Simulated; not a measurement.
# The cost of calculations on SnSi2H2Cl

SnSi2H2Cl has 6 atoms, and is taken here with a charge of +1 and with spin multiplicity 1. A run at the r²SCAN-D4/def2-SVP level (90 basis functions) took 3.9 s, on 1 thread of an Arm Neoverse V2.

Neighbour distances include: Sn–Cl 2.62 Å, Sn–Si 2.73 Å, Si–Cl 2.30 Å, Si–Si 2.41 Å. No bond of normal length joins SnSi2HCl and H, which come within 2.13 Å. Single points, run with an electronic-structure code. Each one ran with 1 thread of an Arm Neoverse V2.
- r²SCAN-D4 (def2-SVP, 90 functions; no search from other starts; core potential): 3.9 s; energy −1254.04500 hartree, HOMO–LUMO gap 0.93 eV
- HF (STO-3G, 56 functions): 1.2 s; energy −6990.01818 hartree

No cost ratio is given, since the runs differ in settings.

The r²SCAN-D4/def2-SVP run was launched with `dft run input.yaml --threads 1 --pin off --max-ram 2610MiB --events-out events.jsonl --progress --plain --runs-dir runs`.

Each time is the wall time of a single run on a host shared with other jobs, which makes it rough. The program was a development build of December 2026, and later builds may differ in speed. Unless noted, its times include a search for a lower state from other starts. Results belong to these settings; their convergence is not shown here.
